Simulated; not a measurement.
# How long does PBE0 take for Si8H16O2?

Si8H16O2 has 26 atoms, and is taken here with a charge of −1 and with spin multiplicity 2. A run at the PBE0-D4/def2-SVP level (252 basis functions) finished in 25 s, on 4 threads of an Arm Neoverse V2.

Neighbour distances: Si–Si 2.34 to 2.36 Å, Si–O 1.68 Å, Si–H 1.49 to 1.50 Å, O–H 0.96 to 0.97 Å. Single points, computed with an electronic-structure code. Settings: def2-SVP (252 functions); unrestricted; no search from other starts. Each one ran with 4 threads of an Arm Neoverse V2.
- PBE-D4 (started from an earlier run): 12 s; energy −2473.91652 hartree
- PBE0-D4: 25 s; energy −2474.15402 hartree
- r²SCAN0-D4 (started from an earlier run): 37 s; energy −2474.93680 hartree

No ratio to PBE-D4 is drawn for PBE0-D4 or r²SCAN0-D4, because of different settings or a start from an earlier run. The highest filled level lies above zero in at least one run, where the extra charge is then held only by the finite basis.

The PBE0-D4 run was launched with `dft run in.yaml --threads 4 --pin off --events-out ev --progress --plain --max-ram 6963MiB`.

Each time is the wall time of a single run on a shared host, where other jobs can slow it. The times of the program are those of a development build of December 2026. Results belong to these settings; their convergence is not shown here.
